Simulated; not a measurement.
# BSiN2H9O at 2 levels of theory: results, times and hardware

BSiN2H9O has 14 atoms, and is taken here as neutral and with spin multiplicity 1. A geometry optimisation at the PBE0/def2-mTZVP level (130 basis functions) took 45 s, on 4 threads of an Arm Neoverse V2.

Neighbour distances at the start include: B–O 1.38 Å, B–N 1.41 to 1.49 Å, Si–H 1.47 to 1.50 Å, O–H 0.96 Å. No bond of normal length joins BN2H5O and SiH4, which come within 2.28 Å. Geometry optimisation, computed with an electronic-structure code. Settings: def2-mTZVP (130 functions). PBE0 took 45 s on 4 threads of an Arm Neoverse V2. Result: energy −504.29789 hartree, dipole 2.22 D.

Neighbour distances at the start include: B–O 1.40 Å, B–N 1.42 to 1.43 Å, Si–H 1.47 to 1.50 Å, O–H 0.97 Å. No bond of normal length joins BN2H5O and SiH4, which come within 2.22 Å. Geometry optimisation, run with an electronic-structure code. Settings: 6-31G* (97 functions). r²SCAN-D4 took 18 s on 4 threads of an Intel Xeon Platinum 8581C (Emerald Rapids). Result: energy −504.41330 hartree, dipole 1.80 D.

The PBE0/def2-mTZVP run was launched with `dft run input.yaml --threads 4 --pin off --max-ram 5120MiB --backend cpu --events-out ev --progress --plain --runs-dir out`.

Each time is the wall time of a single run on a shared host, where other jobs can slow it. The program was a development build of December 2026, and later builds may differ in speed. Unless noted, its times include a search for a lower state from other starts. The results hold for the settings shown, and need not be converged.
